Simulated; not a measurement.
# How long does PBE0 take for In11P12H32?

In11P12H32 has 55 atoms, and is taken here with a charge of +1 and with spin multiplicity 3, which need not be its ground state. A run at the PBE0-D4/def2-SVP level (662 basis functions) finished in 41 s, on one NVIDIA H100 GPU and 5 threads of an AMD EPYC 7R13 (Zen 3). Every run below took under a minute.

Neighbour distances: In–P 2.52 to 2.70 Å, In–H 1.72 to 1.75 Å, P–H 1.43 to 1.44 Å. Single points, computed with an electronic-structure code. Settings: def2-SVP (662 functions); unrestricted; no search from other starts; density fitting; core potential. Each one ran with one NVIDIA H100 GPU and 5 threads of an AMD EPYC 7R13 (Zen 3).
- PBE-D4 (started from an earlier run): 21 s; energy −6203.86951 hartree
- PBE0-D4: 41 s; energy −6204.25583 hartree

No ratio is drawn from the two times, since the runs differ in settings.

The PBE0-D4 run was launched with `dft run in.yaml --threads 5 --pin off --events-out ev --progress --plain --max-ram 66560MiB --backend cuda --devices 0, --max-vram 37GiB`.

Times are wall-clock times, each measured once on a host shared with other jobs, which makes it rough. Other jobs may have used the GPU too. The times of the program are those of a development build of December 2026. Results belong to these settings; their convergence is not shown here.
